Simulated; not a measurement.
How long does HSE06 take for LiGaTe2?

The system is a crystal of composition LiGaTe2. A run at the HSE06 level (4 atoms, 4×4×2 k mesh) took 38 s, on 4 threads of an Arm Neoverse N1.

Cell: 4 atoms, space group P-4m2, edges of 4.265, 4.265 and 6.522 Å, angles of 90°, 29.66 Å³ per atom. Single points with forces and stress, run with an electronic-structure code. Settings: plane waves to 420 eV with PAW; no spin polarisation. Hardware for each run: 4 threads of an Arm Neoverse N1.

Method  k mesh  Gap (eV)  Pressure (GPa)  Largest force (eV/Å)  Wall time
PBE     4×4×4   0.70      1.1             0.194                 3.0 s
HSE06   4×4×2   1.49      0.0             0.015                 38 s

No ratio is drawn from the two times, since the runs differ in settings.

The HSE06 run was launched with:
    dft run input.yaml --threads 4 --pin off --max-ram 3686MiB --backend cpu --events-out ev --progress --plain --runs-dir out

Times are wall-clock times, each measured once on a host shared with other jobs, which makes it rough. The times of the program are those of a development build of December 2026. Gaps are read on the k mesh, which can miss the band edges. Results belong to these settings; their convergence is not shown here.
